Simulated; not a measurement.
# The cost of calculations on CH2BOZn

CH2BOZn has 6 atoms, and is taken here as neutral and with spin multiplicity 2. A run at the r²SCAN-D4/def2-SVP level (83 basis functions) finished in 3.6 s, on 2 threads of an Arm Neoverse V2. Every run below took under ten seconds.

Neighbour distances: Zn–B 1.91 Å, C–O 1.19 Å, B–C 1.40 Å. No bond of normal length joins CBOZn, H and H, which come within 0.81 Å. Single points, run with an electronic-structure code. Settings: unrestricted. Each one ran with 2 threads of an Arm Neoverse V2.
- r²SCAN-D4 (def2-SVP, 83 functions; no search from other starts): 3.6 s; energy −1918.15590 hartree
- HF (STO-3G, 35 functions): 6.9 s; energy −1894.09106 hartree

No ratio is drawn from the two times, since the runs differ in settings. ⟨S²⟩ of the unrestricted determinant reaches 2.76, against 0.75 for a pure spin state.

The r²SCAN-D4/def2-SVP run was launched with `dft run input.yaml --threads 2 --pin off --max-ram 4350MiB --events-out events.jsonl --progress --plain --runs-dir runs`.

Times are wall-clock times, each measured once on a host shared with other jobs, which makes it rough. The program was a development build of December 2026, and later builds may differ in speed. Unless noted, its times include a search for a lower state from other starts. The results hold for the settings shown, and need not be converged.
